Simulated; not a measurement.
# The cost of calculations on C2H3Ge

C2H3Ge (SMILES C[C]#[Ge+]) has 6 atoms, and is taken here with a charge of +1 and with spin multiplicity 1. A run at the r²SCAN-D4/def2-SVP level (75 basis functions) took 13 s, on 1 thread of an Arm Neoverse N1. Every run below took under a minute.

Neighbour distances: Ge–C 1.87 Å, C–C 1.40 Å, C–H 1.10 Å. Single points, run with an electronic-structure code. Each one ran with 1 thread of an Arm Neoverse N1.

| Method | Basis | Energy (hartree) | Wall time | Notes |
| --- | --- | --- | --- | --- |
| r²SCAN-D4 | def2-SVP (75 functions) | −2154.20293 | 13 s | no search from other starts |
| HF | STO-3G (31 functions) | −2127.93827 | 1.4 s |  |

No cost ratio is given, since the runs differ in settings.

The r²SCAN-D4/def2-SVP run was launched with `dft run input.yaml --threads 1 --pin off --max-ram 2610MiB --events-out events.jsonl --progress --plain --runs-dir runs`.

Times are wall-clock times, each measured once on a shared host, where other jobs can slow it. The program was a development build of December 2026, and later builds may differ in speed. Unless noted, its times include a search for a lower state from other starts. Results belong to these settings; their convergence is not shown here.
